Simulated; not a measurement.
# How long does CCSD(T) take for SiSbNH2ClF?

SiSbNH2ClF has 7 atoms, and is taken here with a charge of +1 and with spin multiplicity 2. A run at the CCSD(T)/def2-SVP level (100 basis functions) needed 41 s, on 2 threads of an Intel Xeon Platinum 8259CL (Cascade Lake). Every run below took under a minute.

Neighbour distances include: Sb–Cl 2.58 Å, Si–Sb 2.52 Å, Si–Cl 2.26 Å, Si–F 1.59 Å. Single points, computed with an electronic-structure code. Settings: unrestricted; core potential. Each run used 2 threads of an Intel Xeon Platinum 8259CL (Cascade Lake).
- MP2 (def2-TZVPP, 224 functions; 16 frozen orbitals): 21 s; energy −1143.79299 hartree, correlation energy −1.06242 hartree
- CCSD(T) (def2-SVP, 100 functions; 16 frozen orbitals): 41 s; energy −1142.96408 hartree, correlation energy −0.71264 hartree

No cost ratio is given, since the runs differ in settings.

The CCSD(T)/def2-SVP run was launched with `dft run input.yaml --threads 2 --pin off --max-ram 4350MiB --events-out events.jsonl --progress --plain --runs-dir runs`.

Times are wall-clock times, each measured once on a shared host, where other jobs can slow it. The program was a development build of December 2026, and later builds may differ in speed. Unless noted, its times include a search for a lower state from other starts. The results hold for the settings shown, and need not be converged.
